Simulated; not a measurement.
# TmSi2 at 3 levels of theory: results, times and hardware

The system is a crystal of composition TmSi2. A run at the r²SCAN+U level (6 atoms, 5×5×5 k mesh) finished in 9.3 min, on 1 thread of an Intel Xeon Platinum 8488C (Sapphire Rapids), building on an earlier run.

Cell: 3 atoms, space group P6/mmm, edges of 4.041, 4.041 and 3.952 Å, angles of 90°, 90° and 120°, 18.63 Å³ per atom. Single points with forces and stress, computed with an electronic-structure code. Settings: plane waves to 420 eV with PAW; a 10×10×8 k mesh. Each one ran with 2 threads of an Arm Neoverse V1.

| Method | Gap (eV) | Pressure (GPa) | Net moment (μB) | Wall time | Notes |
| --- | --- | --- | --- | --- | --- |
| LDA | none | −6.1 | 0.97 | 10 s | spin-polarised; started from an earlier run; also populations |
| PBE | none | −0.9 | – | 2.8 s | no spin polarisation |

No cost ratio is given, since the runs differ in settings.

Another cell: 6 atoms, space group P6/mmm, edges of 3.770, 5.555 and 5.555 Å, angles of 72°, 70.2° and 70.2°, 16.74 Å³ per atom. Single point with forces, stress, bands on a path, DOS, Bader charges, populations and fields on a grid, run with an electronic-structure code. Settings: plane waves to 500 eV with PAW; a 5×5×5 k mesh; spin-polarised; symmetry off; started from an earlier run. r²SCAN+U (U = 7.22 eV on Tm) took 9.3 min on 1 thread of an Intel Xeon Platinum 8488C (Sapphire Rapids). Result: no gap, pressure 14.6 GPa.

The r²SCAN+U run was launched with `dft run input.yaml --threads 1 --pin off --max-ram 2560MiB --backend cpu --events-out ev --progress --plain --runs-dir out`.

Times are wall-clock times, each measured once on a shared host, where other jobs can slow it. The program was a development build of December 2026, and later builds may differ in speed. Some runs may not have reached the lowest state. The results hold for the settings shown, and need not be converged.
